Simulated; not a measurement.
Timings for C2HBr2F: HF and B3LYP5

C2HBr2F (SMILES FC(Br)=CBr) has 6 atoms, and is taken here as neutral and with spin multiplicity 3, which need not be its ground state. A run at the B3LYP5/def2-SVP level (111 basis functions) took 3.6 s, on 4 threads of an Intel Xeon at 2.6 GHz. Every run below took under ten minutes.

Neighbour distances: C–Br 1.87 to 1.88 Å, C–F 1.33 Å, C–C 1.33 Å, C–H 1.08 Å. Single point, run with an electronic-structure code. Settings: cc-pVQZ (331 functions); unrestricted. HF took 8.0 min on 2 threads of an Intel Xeon at 2.5 GHz (Skylake/Cascade Lake). Result: energy −5320.59379 hartree.

Another geometry was used too. Neighbour distances: C–Br 1.76 to 1.85 Å, C–F 1.34 Å, C–C 1.38 Å, C–H 1.13 Å. The geometry need not be a minimum. Single point with forces, computed with an electronic-structure code. Settings: def2-SVP (111 functions); restricted open-shell. B3LYP5 took 3.6 s on 4 threads of an Intel Xeon at 2.6 GHz. Result: energy −5323.71897 hartree, dipole 1.25 D.

The B3LYP5/def2-SVP run was launched with:
    dft run in.yaml --threads 4 --pin off --events-out ev --progress --plain --max-ram 10444MiB

Times are wall-clock times, each measured once on a shared host, where other jobs can slow it. The program was a development build of December 2026, and later builds may differ in speed. Unless noted, its times include a search for a lower state from other starts. The results hold for the settings shown, and need not be converged.
